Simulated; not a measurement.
The cost of calculations on Zn5Te4

Zn5Te4 has 9 atoms, and is taken here with a charge of −1 and with spin multiplicity 2. A run at the PBE0-D4/def2-SVP level (259 basis functions) needed 2.0 min, on 4 threads of an Intel Xeon at 2.5 GHz. Every run below took under five minutes.

Neighbour distances: Zn–Te 2.49 to 2.51 Å, Zn–Zn 2.64 to 2.96 Å. Single points, computed with an electronic-structure code. Settings: def2-SVP (259 functions); unrestricted; no search from other starts; core potential. Each one ran with 4 threads of an Intel Xeon at 2.5 GHz.

Method     Energy (hartree)  Wall time  Notes
PBE-D4     −9966.77483       34 s       started from an earlier run
r²SCAN-D4  −9968.51055       86 s       started from an earlier run
PBE0-D4    −9966.98390       2.0 min

No ratio to PBE-D4 is drawn for r²SCAN-D4 or PBE0-D4, because of different settings or a start from an earlier run. The highest filled level lies above zero in at least one run, where the extra charge is then held only by the finite basis.

The PBE0-D4 run was launched with:
    dft run in.yaml --threads 4 --pin off --events-out ev --progress --plain --max-ram 6963MiB

Each time is the wall time of a single run on a host shared with other jobs, which makes it rough. The times of the program are those of a development build of December 2026. Results belong to these settings; their convergence is not shown here.
